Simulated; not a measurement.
# Timings for In4As4: r²SCAN and HSE06

The system is an interface cell of composition In4As4. A run at the HSE06 level (8 atoms, 3×4×2 k mesh) finished in 50 s, on one NVIDIA H100 GPU and 2 threads of an AMD EPYC 7R13 (Zen 3).

Cell: 8 atoms, edges of 6.570, 3.989 and 7.940 Å, angles of 90°. Single points with forces, populations and analysis of states, run with an electronic-structure code. Settings: a 3×4×2 k mesh; no spin polarisation. Each run used one NVIDIA H100 GPU and 2 threads of an AMD EPYC 7R13 (Zen 3).

| Method | Basis | Gap (eV) | Largest force (eV/Å) | Wall time |
| --- | --- | --- | --- | --- |
| r²SCAN | PAW, 500 eV | 0.11 | 0.037 | 8.3 s |
| HSE06 | PAW, 420 eV | 0.18 | 0.060 | 50 s |

No cost ratio is given, since the runs differ in settings.

The HSE06 run was launched with `dft run in.yaml --threads 2 --pin off --max-ram 30400MiB --runs-dir r --events-out ev --progress --plain --backend cuda --devices 0, --max-vram 18GiB`.

Times are wall-clock times, each measured once on a host shared with other jobs, which makes it rough. Other jobs may have used the GPU too. The times of the program are those of a development build of December 2026. Gaps lie between the cell's highest filled and lowest empty level on the k mesh. Results belong to these settings; their convergence is not shown here.
